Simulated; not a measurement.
# C4H12AlFN2 at 10 levels of theory: results, times and hardware

C4H12AlFN2 has 20 atoms, and is taken here as neutral and with spin multiplicity 1. A run at the CCSD(T)/def2-TZVPP level needed 26 s, on one NVIDIA H100 GPU and 4 threads of an AMD EPYC 7R13 (Zen 3).

Neighbour distances: Al–F 1.67 Å, Al–N 1.77 Å, C–N 1.44 Å, C–H 1.10 to 1.11 Å. Single points, run with an electronic-structure code. Settings: def2-TZVPP.

| Method | Energy (hartree) | Dipole (D) | Wall time | Hardware | Notes |
| --- | --- | --- | --- | --- | --- |
| LDA | −607.61685 | 1.97 | 1.9 s | 8 threads, Intel Xeon 6975P-C (Granite Rapids) | also forces |
| PBE-D4 | −611.12763 | 1.89 | 2.5 s | 8 threads, Intel Xeon 6975P-C (Granite Rapids) | also forces |
| B97M-V | −611.59597 | 1.82 | 6.0 s | 8 threads, Intel Xeon 6975P-C (Granite Rapids) | also forces |
| r²SCAN-D4 | −611.48154 | 1.91 | 3.8 s | 8 threads, Intel Xeon 6975P-C (Granite Rapids) | also forces |
| B3LYP-D4 | −611.76760 | 1.94 | 4.5 s | 8 threads, Intel Xeon 6975P-C (Granite Rapids) | also forces |
| PBE0-D4 | −611.18332 | 1.95 | 4.4 s | 8 threads, Intel Xeon 6975P-C (Granite Rapids) | also forces |
| ωB97M-V | −611.53224 | 1.91 | 9.0 s | 8 threads, Intel Xeon 6975P-C (Granite Rapids) | also forces |
| PBE-QIDH | −611.03870 | – | 6.2 s | 8 threads, Intel Xeon 6975P-C (Granite Rapids) |  |
| MP2 | −610.44555 | – | 4.9 s | 8 threads, Intel Xeon 6975P-C (Granite Rapids) |  |
| CCSD(T) | −610.56248 | – | 26 s | 1 × NVIDIA H100 + 4 threads, AMD EPYC 7R13 (Zen 3) |  |

With matching settings and hardware, r²SCAN-D4 took about 1.5 times as long as PBE-D4, and ωB97M-V about 3.6 times. No ratio to PBE-D4 is drawn for PBE-QIDH, MP2 or CCSD(T), since the runs differ in hardware or settings.

The MP2 run was launched with `dft run input.yaml --threads 8 --pin off --max-ram 18432MiB --backend cpu --events-out ev --progress --plain --runs-dir out`.

Times are wall-clock times, each measured once on a shared host, where other jobs can slow it. Other jobs may have used the GPU too. The times of the program are those of a development build of December 2026. Unless noted, its times include a search for a lower state from other starts. The results hold for the settings shown, and need not be converged.
